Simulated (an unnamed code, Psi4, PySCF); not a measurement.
# SiPH4 at 19 levels of theory: results, times and hardware

SiPH4 (SMILES [SiH2-]P) has 6 atoms, and is taken here with a charge of −1 and with spin multiplicity 3, which need not be its ground state.

Neighbour distances: Si–P 2.23 Å, P–H 1.38 Å, Si–H 1.50 Å. Single points, computed with the unnamed code. Settings: STO-3G (22 functions); unrestricted. Hardware for each run: 1 thread of an AMD EPYC 9R14 (Zen 4).

| Method | Energy (hartree) | Correlation energy (hartree) | Wall time | Notes |
| --- | --- | --- | --- | --- |
| PBE | −625.25085 | – | 1.8 s |  |
| revPBE | −625.46698 | – | 1.8 s |  |
| r²SCAN | −625.55059 | – | 4.2 s |  |
| HF | −624.39094 | – | 0.22 s |  |
| HSE06 | −625.33419 | – | 2.1 s |  |
| PBE0 | −625.34800 | – | 1.8 s |  |
| ωB97M-V | −625.62580 | – | 14 s |  |
| B2PLYP | −625.26653 | – | 1.8 s | 10 frozen orbitals |
| MP2 | −624.44545 | −0.05450 | 0.20 s | 10 frozen orbitals |
| RPA@PBE | −624.52687 | −0.15959 | 2.2 s | 10 frozen orbitals |
| CCSD(T) | −624.47302 | −0.08207 | 0.30 s | 10 frozen orbitals |
| CCSDT | −624.47335 | −0.08240 | 0.91 s | 10 frozen orbitals |
| CCSDT(Q) | −624.47336 | −0.08242 | 1.3 s | 10 frozen orbitals |
| CCSDTQ | −624.47336 | −0.08242 | 43 s | 10 frozen orbitals |
| full CI | −624.47335 | – | 2.3 s | 10 frozen orbitals |

No ratio to PBE is drawn for the higher levels, because of different settings or searches for a lower state. CCSDTQ lies 0.34 millihartree below CCSD(T).

The geometry is the same as above. Single points, computed with Psi4 1.11. Settings: unrestricted.

| Method | Basis | Energy (hartree) | Correlation energy (hartree) | Hardware | Notes |
| --- | --- | --- | --- | --- | --- |
| VV10 | cc-pVDZ-F12 (114 functions) | −633.70433 | – | 1 thread, Intel Xeon Platinum 8259CL (Cascade Lake) | density fitting |
| ωB97X-V | def2-SVPD (80 functions) | −632.81311 | – | 1 thread, Intel Xeon 6975P-C (Granite Rapids) |  |
| MP3 | def2-SVPD (80 functions) | −631.94124 | −0.27399 | 1 thread, Intel Xeon 6975P-C (Granite Rapids) | 10 frozen orbitals |

No ratio to VV10/cc-pVDZ-F12 is drawn for ωB97X-V/def2-SVPD or MP3/def2-SVPD, since the runs differ in hardware and settings. The highest filled level lies above zero in at least one run, where the extra charge is then held only by the finite basis.

Another geometry was used too. Neighbour distances: Si–P 2.26 Å, P–H 1.43 Å, Si–H 1.50 Å. Single points, run with PySCF 2.14.0 (with in-house routines). Settings: ma-def2-TZVP (106 functions); unrestricted. Each run used 1 thread of an Arm Neoverse V1.

| Method | Energy (hartree) | Correlation energy (hartree) | Notes |
| --- | --- | --- | --- |
| HF | −631.93810 | – | density fitting |
| PBE0-D3(BJ) | −632.94500 | – | density fitting |
| MP2 | −632.20007 | −0.26198 | 10 frozen orbitals |
| CCSD(T) | −632.25960 | −0.32152 | 10 frozen orbitals |

The highest filled level lies above zero in at least one run, where the extra charge is then held only by the finite basis. MP2 gives 81 % of the correlation energy of CCSD(T). The T1 diagnostic reaches 0.048, so coupled cluster is less dependable here than usual.

The MP3/def2-SVPD run was launched with `python run.py`.

Each time is the wall time of a single run on a host shared with other jobs, which makes it rough. The times of the unnamed code are those of a development build of December 2026. Unless noted, its times include a search for a lower state from other starts. Results belong to these settings; their convergence is not shown here.
